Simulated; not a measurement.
# What PBE-QIDH and MP2 cost for GaHSBrF

GaHSBrF has 5 atoms, and is taken here with a charge of +1 and with spin multiplicity 2. A run at the MP2/x2c-TZVPPall level (183 basis functions) finished in 51 s, on 4 threads of an Arm Neoverse V1.

Neighbour distances: Ga–Br 2.26 Å, Ga–S 2.17 Å, Ga–F 1.74 Å, S–H 1.35 Å. Single points with forces, computed with an electronic-structure code. Settings: unrestricted. Each one ran with 4 threads of an Arm Neoverse V1.
- PBE-QIDH (pcseg-2, 164 functions; 24 frozen orbitals): 20 s; energy −4995.92576 hartree
- MP2 (x2c-TZVPPall, 183 functions; 24 frozen orbitals): 51 s; energy −5046.11443 hartree, correlation energy −0.89175 hartree

No cost ratio is given, since the runs differ in settings.

The MP2/x2c-TZVPPall run was launched with `dft run in.yaml --threads 4 --pin off --events-out ev --progress --plain --max-ram 10444MiB`.

Each time is the wall time of a single run on a host shared with other jobs, which makes it rough. The times of the program are those of a development build of December 2026. Unless noted, its times include a search for a lower state from other starts. Results belong to these settings; their convergence is not shown here.
